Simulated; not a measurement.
# What PBEsol and HSE06 cost for WAl47O72

The system is a supercell of composition WAl47O72 with a charge of +3 per cell. A run at the HSE06 level (120 atoms, 1×1×1 shifted k mesh) finished in 38 s, on one NVIDIA GB300 GPU and 8 threads of an Arm Neoverse V2. Every run below took under a minute.

Cell: 120 atoms, edges of 9.548, 9.548 and 13.014 Å, angles of 90°, 90° and 120°, 8.56 Å³ per atom. Single point with forces, populations and analysis of states, run with an electronic-structure code. Settings: plane waves to 420 eV with PAW; a 1×1×1 shifted k mesh; no spin polarisation; symmetry off. HSE06 took 38 s on one NVIDIA GB300 GPU and 8 threads of an Arm Neoverse V2. Result: gap 3.85 eV, largest force 0.524 eV/Å.

The forces show that the atoms are well away from equilibrium.

Starting cell: 120 atoms, edges of 9.548, 9.548 and 13.014 Å, angles of 90°, 90° and 120°, 8.56 Å³ per atom. Its atoms' positions may differ from those above. Relaxation of the atoms, computed with an electronic-structure code. Further output: populations. Settings: plane waves to 420 eV with PAW; a 1×1×1 shifted k mesh; no spin polarisation; symmetry off. PBEsol took 12 s on one NVIDIA GB300 GPU and 8 threads of an Arm Neoverse V2. Result: gap 2.45 eV.

The HSE06 run was launched with `dft run in.yaml --threads 8 --pin off --max-ram 118750MiB --runs-dir r --events-out ev --progress --plain --backend cuda --devices 0,`.

Times are wall-clock times, each measured once on a host shared with other jobs, which makes it rough. Other jobs may have used the GPU too. The times of the program are those of a development build of December 2026. Gaps lie between the cell's highest filled and lowest empty level on the k mesh. The 1×1×1 mesh is coarse, and a denser one would cost more. The results hold for the settings shown, and need not be converged.
